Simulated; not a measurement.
# Timings for C3H6N3O3V: PBE, PBE0 and more

C3H6N3O3V has 16 atoms, and is taken here with a charge of +1 and with spin multiplicity 2. A run at the PBE0-D4/def2-TZVP level (360 basis functions) took 44 s, on 4 threads of an Intel Xeon 6975P-C (Granite Rapids).

Neighbour distances: V–O 2.17 Å, V–C 2.04 Å, C–N 1.18 Å, O–H 0.98 Å. Single points, computed with an electronic-structure code. Settings: def2-TZVP (360 functions); unrestricted; no search from other starts. Hardware for each run: 4 threads of an Intel Xeon 6975P-C (Granite Rapids).
- PBE-D4 (started from an earlier run): 15 s; energy −1451.00244 hartree
- r²SCAN-D4 (started from an earlier run): 31 s; energy −1451.48208 hartree
- PBE0-D4: 44 s; energy −1450.96528 hartree

No ratio to PBE-D4 is drawn for r²SCAN-D4 or PBE0-D4, because of different settings or a start from an earlier run.

The PBE0-D4 run was launched with `dft run in.yaml --threads 4 --pin off --events-out ev --progress --plain --max-ram 9574MiB`.

Each time is the wall time of a single run on a shared host, where other jobs can slow it. The program was a development build of December 2026, and later builds may differ in speed. The results hold for the settings shown, and need not be converged.
